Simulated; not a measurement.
The cost of calculations on CH3F3NV

CH3F3NV (SMILES C[N]=[V]([F])([F])[F]) has 9 atoms, and is taken here as neutral and with spin multiplicity 1. A run at the CCSD(T)/def2-TZVPP level (261 basis functions) needed 5.8 min, on 8 threads of an Arm Neoverse V2.

Neighbour distances: V–F 1.73 Å, V–N 1.59 Å, C–N 1.41 Å, C–H 1.09 Å. Single points, computed with an electronic-structure code. Each one ran with 8 threads of an Arm Neoverse V2.

Method     Basis                       Energy (hartree)  Correlation energy (hartree)  HOMO–LUMO gap (eV)  Dipole (D)  Wall time  Notes
LDA        def2-TZVPP (261 functions)  −1333.75939       –                             3.46                –           1.6 s
BLYP-D4    def2-TZVPP (261 functions)  −1338.59720       –                             3.49                –           1.6 s
B97M-V     def2-TZVPP (261 functions)  −1338.21456       –                             3.86                –           7.0 s
r²SCAN-D4  def2-TZVPP (261 functions)  −1338.38193       –                             3.82                3.38        3.9 s      also forces
HSE06-D4   def2-TZVPP (261 functions)  −1337.91585       –                             5.18                –           2.9 s
PBE0-D4    def2-TZVPP (261 functions)  −1337.94069       –                             5.97                –           3.1 s
ωB97X-V    def2-TZVPP (261 functions)  −1338.26782       –                             10.68               –           6.5 s
PBE-QIDH   def2-TZVPP (261 functions)  −1337.78307       –                             –                   –           7.0 s      10 frozen orbitals
MP2        def2-QZVPP (468 functions)  −1337.43608       −1.93382                      –                   –           58 s       10 frozen orbitals
RPA@PBE    def2-TZVPP (261 functions)  −1337.91364       −2.58557                      –                   –           6.5 s      10 frozen orbitals
CCSD(T)    def2-TZVPP (261 functions)  −1337.27185       −1.80469                      –                   –           5.8 min    10 frozen orbitals

On like hardware and at like settings, PBE-QIDH/def2-TZVPP took about 4.4 times as long as LDA/def2-TZVPP, RPA@PBE/def2-TZVPP about 4.0 times and CCSD(T)/def2-TZVPP about 220 times. No ratio to LDA/def2-TZVPP is drawn for r²SCAN-D4/def2-TZVPP or MP2/def2-QZVPP, since the runs differ in settings.

The CCSD(T)/def2-TZVPP run was launched with:
    dft run in.yaml --threads 8 --pin off --events-out ev --progress --plain --max-ram 18278MiB

Times are wall-clock times, each measured once on a host shared with other jobs, which makes it rough. The times of the program are those of a development build of December 2026. Unless noted, its times include a search for a lower state from other starts. Results belong to these settings; their convergence is not shown here.
